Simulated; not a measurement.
The cost of calculations on C3H7BGe

C3H7BGe (SMILES B[CH]([GeH3])C#C) has 12 atoms, and is taken here as neutral and with spin multiplicity 1. A run at the CCSD(T)/def2-SVP level (123 basis functions) took 9.6 s, on 2 threads of an Intel Xeon 6975P-C (Granite Rapids). Every run below took under ten seconds.

Neighbour distances include: Ge–C 2.04 Å, C–C 1.21 to 1.45 Å, B–C 1.54 Å, Ge–H 1.54 Å. Single points, computed with an electronic-structure code. Each one ran with 2 threads of an Intel Xeon 6975P-C (Granite Rapids).

Method   Basis                       Energy (hartree)  Correlation energy (hartree)  Wall time  Notes
MP2      def2-TZVPP (270 functions)  −2218.53052       −0.83914                      6.3 s      13 frozen orbitals
CCSD(T)  def2-SVP (123 functions)    −2218.05307       −0.78247                      9.6 s      13 frozen orbitals

No ratio is drawn from the two times, since the runs differ in settings.

Another geometry was used too. Neighbour distances include: Ge–C 2.02 Å, C–C 1.20 to 1.44 Å, B–C 1.55 Å, Ge–H 1.50 Å. Single point, run with an electronic-structure code. Settings: def2-SVP (123 functions); no search from other starts. r²SCAN-D4 took 1.2 s on 2 threads of an Intel Xeon 6975P-C (Granite Rapids). Result: energy −2219.80968 hartree, HOMO–LUMO gap 4.26 eV.

The CCSD(T)/def2-SVP run was launched with:
    dft run input.yaml --threads 2 --pin off --max-ram 5220MiB --events-out events.jsonl --progress --plain --runs-dir runs

Times are wall-clock times, each measured once on a shared host, where other jobs can slow it. The program was a development build of December 2026, and later builds may differ in speed. Unless noted, its times include a search for a lower state from other starts. The results hold for the settings shown, and need not be converged.
